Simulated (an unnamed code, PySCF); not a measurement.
# The cost of calculations on C3H6O2

C3H6O2 (SMILES C1COCO1) has 11 atoms, and is taken here as neutral and with spin multiplicity 1. A run at the CCSD(T)/def2-TZVPP level (239 basis functions) needed 1.8 min in the unnamed code, on 4 threads of an Arm Neoverse V2. Every run below took under five minutes.

Neighbour distances: C–O 1.40 to 1.42 Å, C–C 1.54 Å, C–H 1.09 to 1.10 Å. Single points, computed with the unnamed code. Each run used 4 threads of an Arm Neoverse V2.

| Method | Basis | Energy (hartree) | Correlation energy (hartree) | HOMO–LUMO gap (eV) | Dipole (D) | Wall time | Notes |
| --- | --- | --- | --- | --- | --- | --- | --- |
| BLYP-D4 | def2-TZVPP (239 functions) | −268.38502 | – | 6.44 | – | 1.7 s |  |
| revPBE-D4 | def2-TZVPP (239 functions) | −268.39682 | – | 6.56 | – | 1.6 s |  |
| B97M-V | def2-TZVPP (239 functions) | −268.41070 | – | 7.18 | – | 7.0 s |  |
| r²SCAN-D4 | def2-TZVPP (239 functions) | −268.31172 | – | 7.50 | 1.42 | 3.7 s | also forces |
| BHLYP-D4 | def2-TZVPP (239 functions) | −268.31462 | – | 11.15 | – | 1.9 s |  |
| HSE06-D4 | def2-TZVPP (239 functions) | −268.14764 | – | 8.18 | – | 2.0 s |  |
| PBE0-D4 | def2-TZVPP (239 functions) | −268.16166 | – | 8.96 | – | 1.9 s |  |
| B2PLYP | def2-TZVPP (239 functions) | −268.24926 | – | – | – | 3.8 s | 5 frozen orbitals |
| MP2 | def2-QZVPP (465 functions) | −267.95606 | −1.04000 | – | – | 18 s | 5 frozen orbitals |
| RPA@PBE | def2-TZVPP (239 functions) | −268.39065 | −1.54301 | – | – | 4.5 s | 5 frozen orbitals |
| CCSD(T) | def2-TZVPP (239 functions) | −267.94336 | −1.03973 | – | – | 1.8 min | 5 frozen orbitals |

At the same numerical settings on the same kind of machine, B2PLYP/def2-TZVPP took about 2.2 times as long as BLYP-D4/def2-TZVPP, RPA@PBE/def2-TZVPP about 2.6 times and CCSD(T)/def2-TZVPP about 64 times. No ratio to BLYP-D4/def2-TZVPP is drawn for r²SCAN-D4/def2-TZVPP or MP2/def2-QZVPP, since the runs differ in settings.

Another geometry was used too. Neighbour distances: C–O 1.39 to 1.41 Å, C–C 1.53 Å, C–H 1.10 to 1.11 Å. Single points, computed with PySCF 2.14.0 (with in-house routines). Settings: def2-TZVP (191 functions); density fitting.

| Method | Energy (hartree) | HOMO–LUMO gap (eV) | Dipole (D) |
| --- | --- | --- | --- |
| BLYP-D3(BJ) | −268.38068 | 6.27 | 1.29 |
| r²SCAN-D3(BJ) | −268.30899 | 7.40 | 1.32 |
| HF | −266.90087 | 15.42 | 1.53 |
| HSE06 | −268.17634 | 8.01 | 1.36 |

The CCSD(T)/def2-TZVPP run was launched with `dft run in.yaml --threads 4 --pin off --events-out ev --progress --plain --max-ram 10444MiB`.

Times are wall-clock times, each measured once on a host shared with other jobs, which makes it rough. The times of the unnamed code are those of a development build of December 2026. Unless noted, its times include a search for a lower state from other starts. The results hold for the settings shown, and need not be converged.
